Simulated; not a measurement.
# Timings for Zr2O: PBE and r²SCAN

The system is a crystal of composition Zr2O. A relaxation of cell and atoms at the r²SCAN level (6 atoms, 4×4×4 k mesh) took 4.9 min, on 1 thread of an Arm Neoverse V2.

Starting cell: 6 atoms, space group P4_2/nmc, edges of 4.103, 4.103 and 5.907 Å, angles of 90°, 16.58 Å³ per atom. Relaxations of cell and atoms, run with an electronic-structure code. Settings: a 4×4×4 k mesh; no spin polarisation.

| Method | Basis | Relaxed volume (Å³/atom) | Gap (eV) | Wall time | Hardware |
| --- | --- | --- | --- | --- | --- |
| PBE | PAW, 420 eV | 18.66 | none | 2.7 min | 1 thread, Intel Xeon Platinum 8488C (Sapphire Rapids) |
| r²SCAN | PAW, 500 eV | 18.87 | none | 4.9 min | 1 thread, Arm Neoverse V2 |

No ratio is drawn from the two times, since the runs differ in hardware and settings.

The r²SCAN run was launched with `dft run input.yaml --threads 1 --pin off --max-ram 3072MiB --backend cpu --events-out ev --progress --plain --runs-dir out`.

Times are wall-clock times, each measured once on a host shared with other jobs, which makes it rough. The program was a development build of December 2026, and later builds may differ in speed. Results belong to these settings; their convergence is not shown here.
